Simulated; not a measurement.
# The cost of calculations on C3H7Al

C3H7Al (SMILES [CH2+][C](C)[AlH2]) has 11 atoms, and is taken here with a charge of +1 and with spin multiplicity 2. A run at the BCCD(T)/6-31G level (54 basis functions) finished in 18 s, on 2 threads of an Arm Neoverse V2. Every run below took under a minute.

Neighbour distances: Al–C 2.10 Å, C–C 1.31 to 1.46 Å, Al–H 1.53 Å, C–H 1.09 to 1.10 Å. Single points, computed with an electronic-structure code. Settings: unrestricted. Hardware for each run: 2 threads of an Intel Xeon Platinum 8488C (Sapphire Rapids).

| Method | Basis | Energy (hartree) | Wall time | Notes |
| --- | --- | --- | --- | --- |
| r²SCAN-D4 | def2-SVP (95 functions) | −360.31159 | 1.9 s | no search from other starts |
| HF | STO-3G (31 functions) | −355.02271 | 0.26 s |  |

No ratio is drawn from the two times, since the runs differ in settings. ⟨S²⟩ of the unrestricted determinant reaches 1.04, against 0.75 for a pure spin state.

Another geometry was used too. Neighbour distances: Al–C 1.95 Å, C–C 1.34 to 1.50 Å, Al–H 1.59 Å, C–H 1.09 Å. Single point, computed with an electronic-structure code. Settings: 6-31G (54 functions); unrestricted. BCCD(T) (8 frozen orbitals) took 18 s on 2 threads of an Arm Neoverse V2. Result: energy −359.48875 hartree, correlation energy −0.32064 hartree.

The BCCD(T)/6-31G run was launched with `dft run in.yaml --threads 2 --pin off --events-out ev --progress --plain --max-ram 4352MiB`.

Times are wall-clock times, each measured once on a shared host, where other jobs can slow it. The program was a development build of December 2026, and later builds may differ in speed. Unless noted, its times include a search for a lower state from other starts. The results hold for the settings shown, and need not be converged.
